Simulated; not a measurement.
# How long does CCSD(T) take for C6H8OS?

C6H8OS (SMILES CSCC(=O)C1=CC1) has 16 atoms, and is taken here as neutral and with spin multiplicity 1. A run at the CCSD(T)/def2-SVP level (156 basis functions) needed 2.1 min, on 2 threads of an Intel Xeon at 2.5 GHz (Skylake/Cascade Lake). Every run below took under five minutes.

Neighbour distances: C–S 1.82 to 1.84 Å, C–O 1.23 Å, C–C 1.32 to 1.52 Å, C–H 1.10 to 1.11 Å. Single points, run with an electronic-structure code. Each run used 2 threads of an Intel Xeon at 2.5 GHz (Skylake/Cascade Lake).

| Method | Basis | Energy (hartree) | Correlation energy (hartree) | Wall time | Notes |
| --- | --- | --- | --- | --- | --- |
| MP2 | def2-TZVPP (371 functions) | −705.66036 | −1.38626 | 59 s | 12 frozen orbitals |
| CCSD(T) | def2-SVP (156 functions) | −705.02189 | −1.23268 | 2.1 min | 12 frozen orbitals |

No cost ratio is given, since the runs differ in settings.

Another geometry was used too. Neighbour distances: C–S 1.81 to 1.83 Å, C–O 1.22 Å, C–C 1.31 to 1.51 Å, C–H 1.06 to 1.09 Å. Single point, computed with an electronic-structure code. Settings: def2-SVP (156 functions); no search from other starts. r²SCAN-D4 took 7.5 s on 2 threads of an Intel Xeon at 2.5 GHz (Skylake/Cascade Lake). Result: energy −706.21055 hartree, HOMO–LUMO gap 2.84 eV.

The CCSD(T)/def2-SVP run was launched with `dft run input.yaml --threads 2 --pin off --max-ram 5220MiB --events-out events.jsonl --progress --plain --runs-dir runs`.

Times are wall-clock times, each measured once on a host shared with other jobs, which makes it rough. The program was a development build of December 2026, and later builds may differ in speed. Unless noted, its times include a search for a lower state from other starts. The results hold for the settings shown, and need not be converged.
